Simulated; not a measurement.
The cost of calculations on CH3AlFNS

CH3AlFNS (SMILES F[CH]1[NH][Al]1[SH]) has 8 atoms, and is taken here as neutral and with spin multiplicity 1. A run at the CCSD(T)/def2-TZVPP level (219 basis functions) finished in 97 s, on 2 threads of an AMD EPYC 7B13 (Zen 3).

Neighbour distances include: Al–S 2.16 Å, Al–N 1.73 Å, Al–C 1.92 Å, C–F 1.39 Å. Single points, computed with an electronic-structure code. Each run used 2 threads of an AMD EPYC 7B13 (Zen 3).

Method      Basis                       Energy (hartree)  Correlation energy (hartree)  HOMO–LUMO gap (eV)  Dipole (D)  Wall time  Notes
BLYP-D4     def2-TZVPP (219 functions)  −835.21968        –                             3.51                –           2.5 s
revPBE-D4   def2-TZVPP (219 functions)  −835.07376        –                             3.57                –           2.5 s
B97M-V      def2-TZVPP (219 functions)  −835.03598        –                             4.02                –           9.0 s
r²SCAN-D4   def2-TZVPP (219 functions)  −835.09709        –                             4.02                2.07        5.5 s      also forces
HSE06-D4    def2-TZVPP (219 functions)  −834.76673        –                             4.77                –           3.8 s
PBE0-D4     def2-TZVPP (219 functions)  −834.78896        –                             5.54                –           3.6 s
r²SCAN0-D4  def2-TZVPP (219 functions)  −835.05880        –                             5.85                –           6.5 s
PBE-QIDH    def2-TZVPP (219 functions)  −834.58035        –                             –                   –           6.0 s      13 frozen orbitals
MP2         def2-QZVPP (401 functions)  −834.01929        −0.93898                      –                   –           19 s       13 frozen orbitals
RPA@PBE     def2-TZVPP (219 functions)  −834.37284        −1.38381                      –                   –           5.5 s      13 frozen orbitals
CCSD(T)     def2-TZVPP (219 functions)  −833.98946        −0.93601                      –                   –           97 s       13 frozen orbitals

At the same numerical settings on the same kind of machine, PBE-QIDH/def2-TZVPP took about 2.4 times as long as BLYP-D4/def2-TZVPP, RPA@PBE/def2-TZVPP about 2.2 times and CCSD(T)/def2-TZVPP about 38 times. No ratio to BLYP-D4/def2-TZVPP is drawn for r²SCAN-D4/def2-TZVPP or MP2/def2-QZVPP, since the runs differ in settings.

The CCSD(T)/def2-TZVPP run was launched with:
    dft run in.yaml --threads 2 --pin off --events-out ev --progress --plain --max-ram 4352MiB

Times are wall-clock times, each measured once on a host shared with other jobs, which makes it rough. The program was a development build of December 2026, and later builds may differ in speed. Unless noted, its times include a search for a lower state from other starts. Results belong to these settings; their convergence is not shown here.
